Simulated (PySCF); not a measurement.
# Si4H4S6 at 2 levels of theory: results, times and hardware

Si4H4S6 has 14 atoms, and is taken here as neutral and with spin multiplicity 1. An NMR calculation at the PBE0/pcSseg-1 level (260 basis functions) finished in 57 s in PySCF, on 2 threads of an Intel Xeon Platinum 8581C (Emerald Rapids). Every run below took under a minute.

Neighbour distances: Si–S 2.14 to 2.15 Å, Si–H 1.48 Å. NMR calculations, run with PySCF 2.14.0 (with in-house routines). Settings: pcSseg-1 (260 functions); density fitting. Each one ran with 2 threads of an Intel Xeon Platinum 8581C (Emerald Rapids).
- PBE0 (also field gradients and fields on a grid): 57 s; mean H shielding 25.32 ppm, HOMO–LUMO gap 5.81 eV
- ωB97X-D: 58 s; mean H shielding 25.54 ppm, HOMO–LUMO gap 9.35 eV

No cost ratio is given, since the runs differ in settings.

Times are wall-clock times, each measured once on a host shared with other jobs, which makes it rough. The results hold for the settings shown, and need not be converged.
